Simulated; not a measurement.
# C2H3LiMgO: results and run times by method

C2H3LiMgO has 8 atoms, and is taken here as neutral and with spin multiplicity 1. A run at the CCSD(T)/def2-TZVP level (157 basis functions) needed 60 s, on 2 threads of an Arm Neoverse V1. Every run below took under five minutes.

Neighbour distances include: Mg–O 2.08 Å, Li–Mg 2.92 Å, C–O 1.32 Å, C–C 1.36 Å. Single points, run with an electronic-structure code. Each run used 2 threads of an Arm Neoverse V1.
- PBE0 (def2-TZVPD, 193 functions; also forces): 6.6 s; energy −360.62518 hartree, HOMO–LUMO gap 2.81 eV, dipole 4.23 D
- CCSD(T) (def2-TZVP, 157 functions; 4 frozen orbitals): 60 s; energy −360.33999 hartree, correlation energy −0.85318 hartree

No ratio is drawn from the two times, since the runs differ in settings.

Another geometry was used too. Neighbour distances include: Mg–O 1.83 Å, Li–Mg 2.42 Å, C–O 1.31 Å, C–C 1.33 Å. Single point, run with an electronic-structure code. Settings: def2-SVP (84 functions); no search from other starts. r²SCAN-D4 took 1.7 s on 2 threads of an Arm Neoverse V1. Result: energy −360.54330 hartree.

The CCSD(T)/def2-TZVP run was launched with `dft run input.yaml --threads 2 --pin off --max-ram 4350MiB --events-out events.jsonl --progress --plain --runs-dir runs`.

Times are wall-clock times, each measured once on a host shared with other jobs, which makes it rough. The program was a development build of December 2026, and later builds may differ in speed. Unless noted, its times include a search for a lower state from other starts. Results belong to these settings; their convergence is not shown here.
